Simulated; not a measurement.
# Timings for InSiH5O3: r²SCAN, CCSD(T) and more

InSiH5O3 (SMILES O[Si](O)(O)[InH2]) has 10 atoms, and is taken here as neutral and with spin multiplicity 1. A run at the CCSD(T)/def2-SVP level (111 basis functions) took 21 s, on 2 threads of an Arm Neoverse V1. Every run below took under a minute.

Neighbour distances: In–Si 2.57 Å, Si–O 1.66 to 1.67 Å, In–H 1.74 Å, O–H 0.96 Å. Single points, run with an electronic-structure code. Settings: core potential. Each one ran with 2 threads of an Arm Neoverse V1.

| Method | Basis | Energy (hartree) | Correlation energy (hartree) | Wall time | Notes |
| --- | --- | --- | --- | --- | --- |
| MP2 | def2-TZVPP (255 functions) | −707.03264 | −1.13142 | 9.6 s | 12 frozen orbitals |
| CCSD(T) | def2-SVP (111 functions) | −706.27855 | −0.79467 | 21 s | 12 frozen orbitals |

No cost ratio is given, since the runs differ in settings.

Another geometry was used too. Neighbour distances: In–Si 2.56 Å, Si–O 1.63 to 1.65 Å, In–H 1.77 to 1.79 Å, O–H 0.95 to 0.96 Å. Single point, computed with an electronic-structure code. Settings: def2-SVP (111 functions); no search from other starts; core potential. r²SCAN-D4 took 2.6 s on 2 threads of an Arm Neoverse V1. Result: energy −708.07387 hartree, HOMO–LUMO gap 4.06 eV.

The CCSD(T)/def2-SVP run was launched with `dft run input.yaml --threads 2 --pin off --max-ram 5220MiB --events-out events.jsonl --progress --plain --runs-dir runs`.

Times are wall-clock times, each measured once on a shared host, where other jobs can slow it. The program was a development build of December 2026, and later builds may differ in speed. Unless noted, its times include a search for a lower state from other starts. The results hold for the settings shown, and need not be converged.
